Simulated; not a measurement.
# The cost of calculations on CH5BCl2O

CH5BCl2O has 10 atoms, and is taken here as neutral and with spin multiplicity 1. A run at the CCSD(T)/def2-TZVPP level (247 basis functions) finished in 2.7 min, on 4 threads of an Arm Neoverse V1. Every run below took under five minutes.

Neighbour distances include: B–Cl 1.81 to 1.83 Å, C–O 1.45 Å, B–O 1.62 Å, O–H 0.97 Å. The geometry need not be a minimum. Single points, computed with an electronic-structure code. Each one ran with 4 threads of an Arm Neoverse V1.

| Method | Basis | Energy (hartree) | Correlation energy (hartree) | HOMO–LUMO gap (eV) | Wall time | Notes |
| --- | --- | --- | --- | --- | --- | --- |
| BLYP-D4 | def2-TZVPP (247 functions) | −1061.70275 | – | – | 2.3 s |  |
| PBE-D4 | def2-TZVPP (247 functions) | −1061.19849 | – | – | 2.3 s |  |
| B97M-V | def2-TZVPP (247 functions) | −1061.49946 | – | – | 11 s |  |
| r²SCAN-D4 | def2-TZVPP (247 functions) | −1061.61158 | – | – | 4.7 s |  |
| HF | STO-3G (38 functions) | −1047.80160 | – | – | 0.15 s |  |
| B3LYP-D4 | def2-TZVPP (247 functions) | −1061.79962 | – | – | 3.0 s |  |
| PBE0-D4 | def2-TZVPP (247 functions) | −1061.28806 | – | 7.89 | 3.4 s |  |
| ωB97M-V | def2-TZVPP (247 functions) | −1061.64379 | – | – | 9.5 s |  |
| PBE-QIDH | def2-TZVPP (247 functions) | −1061.09998 | – | – | 6.0 s | 13 frozen orbitals |
| MP2 | def2-QZVPP (461 functions) | −1060.51018 | −0.99783 | – | 22 s | 13 frozen orbitals |
| RPA@PBE | def2-TZVPP (247 functions) | −1060.92780 | −1.50307 | – | 6.0 s | 13 frozen orbitals |
| CCSD(T) | def2-TZVPP (247 functions) | −1060.49190 | −1.01146 | – | 2.7 min | 13 frozen orbitals |

On like hardware and at like settings, PBE-QIDH/def2-TZVPP took about 2.7 times as long as PBE-D4/def2-TZVPP, RPA@PBE/def2-TZVPP about 2.7 times and CCSD(T)/def2-TZVPP about 73 times. No ratio to PBE-D4/def2-TZVPP is drawn for MP2/def2-QZVPP, since the runs differ in settings.

The CCSD(T)/def2-TZVPP run was launched with `dft run in.yaml --threads 4 --pin off --events-out ev --progress --plain --max-ram 9574MiB`.

Each time is the wall time of a single run on a host shared with other jobs, which makes it rough. The times of the program are those of a development build of December 2026. Unless noted, its times include a search for a lower state from other starts. Results belong to these settings; their convergence is not shown here.
